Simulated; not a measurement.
# The cost of calculations on C2H5ClGeSi

C2H5ClGeSi (SMILES C#C[SiH2][GeH2][Cl]) has 10 atoms, and is taken here as neutral and with spin multiplicity 1. A run at the CCSD(T)/def2-SVP level (121 basis functions) finished in 26 s, on 2 threads of an Intel Xeon at 2.5 GHz (Skylake/Cascade Lake). Every run below took under a minute.

Neighbour distances include: Ge–Cl 2.18 Å, Ge–Si 2.38 Å, Si–C 1.83 Å, C–C 1.22 Å. Single points, run with an electronic-structure code. Hardware for each run: 2 threads of an Intel Xeon at 2.5 GHz (Skylake/Cascade Lake).

| Method | Basis | Energy (hartree) | Correlation energy (hartree) | Wall time | Notes |
| --- | --- | --- | --- | --- | --- |
| MP2 | def2-TZVPP (264 functions) | −2903.35765 | −0.86459 | 21 s | 21 frozen orbitals |
| CCSD(T) | def2-SVP (121 functions) | −2902.65412 | −0.77658 | 26 s | 21 frozen orbitals |

No cost ratio is given, since the runs differ in settings.

Another geometry was used too. Neighbour distances include: Ge–Cl 2.12 Å, Ge–Si 2.37 Å, Si–C 1.85 Å, C–C 1.20 Å. Single point, run with an electronic-structure code. Settings: def2-SVP (121 functions); no search from other starts. r²SCAN-D4 took 4.2 s on 2 threads of an Intel Xeon at 2.5 GHz (Skylake/Cascade Lake). Result: energy −2905.22450 hartree, HOMO–LUMO gap 5.60 eV.

The CCSD(T)/def2-SVP run was launched with `dft run input.yaml --threads 2 --pin off --max-ram 5220MiB --events-out events.jsonl --progress --plain --runs-dir runs`.

Times are wall-clock times, each measured once on a host shared with other jobs, which makes it rough. The times of the program are those of a development build of December 2026. Unless noted, its times include a search for a lower state from other starts. Results belong to these settings; their convergence is not shown here.
